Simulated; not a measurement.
# What PBE and B2PLYP cost for C5O5W

C5O5W has 11 atoms, and is taken here with a charge of +1 and with spin multiplicity 2. A run at the B2PLYP/def2-TZVPP level needed 93 s, on 8 threads of an Intel Xeon at 2.5 GHz (Skylake/Cascade Lake). Every run below took under five minutes.

Neighbour distances: W–C 1.99 to 2.11 Å, C–O 1.13 Å. Single points, run with an electronic-structure code. Settings: def2-TZVPP; unrestricted; core potential. Each run used 8 threads of an Intel Xeon at 2.5 GHz (Skylake/Cascade Lake).

| Method | Energy (hartree) | Wall time | Notes |
| --- | --- | --- | --- |
| LDA | −629.31524 | 23 s |  |
| PBE-D4 | −633.25689 | 1.7 min |  |
| r²SCAN-D4 | −633.55679 | 2.0 min |  |
| B3LYP-D4 | −633.83038 | 1.7 min |  |
| PBE0-D4 | −633.16572 | 56 s |  |
| ωB97M-V | −633.56937 | 3.3 min |  |
| B2PLYP | −633.31090 | 93 s | 10 frozen orbitals |

No ratio to PBE-D4 is drawn for the higher levels, because of searches for a lower state.

The B2PLYP run was launched with `dft run input.yaml --threads 8 --pin off --max-ram 22528MiB --backend cpu --events-out ev --progress --plain --runs-dir out`.

Times are wall-clock times, each measured once on a host shared with other jobs, which makes it rough. The program was a development build of December 2026, and later builds may differ in speed. Unless noted, its times include a search for a lower state from other starts. The results hold for the settings shown, and need not be converged.
